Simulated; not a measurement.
# What PBEsol and ωB97M-V cost for C3H10Si2

C3H10Si2 has 15 atoms, and is taken here as neutral and with spin multiplicity 3, which need not be its ground state. A run at the ωB97M-V/def2-TZVPP level (317 basis functions) needed 5.6 min, on 4 threads of an Intel Xeon 6975P-C (Granite Rapids). Every run below took under ten minutes.

Neighbour distances: Si–Si 2.53 Å, Si–C 1.83 to 1.96 Å, Si–H 1.53 to 1.77 Å, C–H 1.09 Å. Single points with forces, run with an electronic-structure code. Settings: unrestricted. Hardware for each run: 4 threads of an Intel Xeon 6975P-C (Granite Rapids).

| Method | Basis | Energy (hartree) | Dipole (D) | Wall time |
| --- | --- | --- | --- | --- |
| PBEsol | aug-cc-pVTZ (468 functions) | −697.17127 | 2.91 | 15 s |
| ωB97M-V | def2-TZVPP (317 functions) | −699.12327 | 2.78 | 5.6 min |

No cost ratio is given, since the runs differ in settings.

The ωB97M-V/def2-TZVPP run was launched with `dft run in.yaml --threads 4 --pin off --events-out ev --progress --plain --max-ram 10444MiB`.

Each time is the wall time of a single run on a host shared with other jobs, which makes it rough. The times of the program are those of a development build of December 2026. Unless noted, its times include a search for a lower state from other starts. The results hold for the settings shown, and need not be converged.
